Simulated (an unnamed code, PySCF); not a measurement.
# How long does CCSD(T) take for C2H8BNO2?

C2H8BNO2 (SMILES CN(C)B(O)O) has 14 atoms, and is taken here as neutral and with spin multiplicity 1. A run at the CCSD(T)/def2-TZVPP level (298 basis functions) took 13 min in the unnamed code, on 4 threads of an Arm Neoverse V2.

Neighbour distances include: C–N 1.44 Å, B–O 1.37 to 1.38 Å, B–N 1.41 Å, O–H 0.96 Å. Single points, run with the unnamed code. Each run used 4 threads of an Arm Neoverse V2.

| Method | Basis | Energy (hartree) | Correlation energy (hartree) | HOMO–LUMO gap (eV) | Dipole (D) | Wall time | Notes |
| --- | --- | --- | --- | --- | --- | --- | --- |
| BLYP-D4 | def2-TZVPP (298 functions) | −311.26459 | – | 4.92 | – | 2.5 s |  |
| revPBE-D4 | def2-TZVPP (298 functions) | −311.27334 | – | 5.09 | – | 2.3 s |  |
| B97M-V | def2-TZVPP (298 functions) | −311.30565 | – | 5.61 | – | 11 s |  |
| r²SCAN-D4 | def2-TZVPP (298 functions) | −311.17968 | – | 5.96 | 1.69 | 4.9 s | also forces |
| BHLYP-D4 | def2-TZVPP (298 functions) | −311.19325 | – | 9.14 | – | 3.2 s |  |
| HSE06-D4 | def2-TZVPP (298 functions) | −310.98235 | – | 6.46 | – | 3.4 s |  |
| PBE0-D4 | def2-TZVPP (298 functions) | −310.99919 | – | 7.24 | – | 3.3 s |  |
| B2PLYP | def2-TZVPP (298 functions) | −311.10916 | – | – | – | 6.5 s | 6 frozen orbitals |
| MP2 | def2-QZVPP (582 functions) | −310.76383 | −1.22037 | – | – | 29 s | 6 frozen orbitals |
| RPA@PBE | def2-TZVPP (298 functions) | −311.27747 | −1.81151 | – | – | 6.5 s | 6 frozen orbitals |
| CCSD(T) | def2-TZVPP (298 functions) | −310.74699 | −1.21850 | – | – | 13 min | 6 frozen orbitals |

On like hardware and at like settings, B2PLYP/def2-TZVPP took about 2.6 times as long as BLYP-D4/def2-TZVPP, RPA@PBE/def2-TZVPP about 2.6 times and CCSD(T)/def2-TZVPP about 310 times. No ratio to BLYP-D4/def2-TZVPP is drawn for r²SCAN-D4/def2-TZVPP or MP2/def2-QZVPP, since the runs differ in settings.

Another geometry was used too. Neighbour distances include: C–N 1.44 Å, B–O 1.38 Å, B–N 1.41 Å, O–H 0.96 Å. NMR calculations, computed with PySCF 2.14.0 (with in-house routines). Settings: pcSseg-1 (142 functions); density fitting. Hardware for each run: 1 thread of an Arm Neoverse V1.

| Method | Mean C shielding (ppm) | Mean H shielding (ppm) | HOMO–LUMO gap (eV) |
| --- | --- | --- | --- |
| PBE | 142.3 | 28.83 | 4.75 |
| PBE0 | 147.9 | 28.90 | 7.03 |

The CCSD(T)/def2-TZVPP run was launched with `dft run in.yaml --threads 4 --pin off --events-out ev --progress --plain --max-ram 11315MiB`.

Times are wall-clock times, each measured once on a host shared with other jobs, which makes it rough. The unnamed code was a development build of December 2026, and later builds may differ in speed. Unless noted, its times include a search for a lower state from other starts. The results hold for the settings shown, and need not be converged.
